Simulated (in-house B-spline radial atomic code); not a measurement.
[The picture that belongs here is missing.]

System: the plutonium ion Pu⁴⁷⁺, configuration 1s1 2s2 2p6 3s2 3p6 3d10 4s2 4p6 4d10 4f2 (open shells shared over both j by 2j + 1). Method: Dirac-Hartree-Fock, average of configuration, Fermi nucleus, basis-set limit; computed with an in-house B-spline radial code.

The plot shows the radial probability densities P² (large components) of 1s and 4f5/2.

Read the plot.

1s: outer maximum at 0.00779 bohr, ⟨r⟩ = 0.0132 bohr, 0 nodes, eigenvalue −126.6 keV; 4f5/2: outer maximum at 0.243 bohr, ⟨r⟩ = 0.283 bohr, 0 nodes, eigenvalue −2415 eV.

The run behind this needed 0.47 s (wall time) on one thread (processor not recorded).
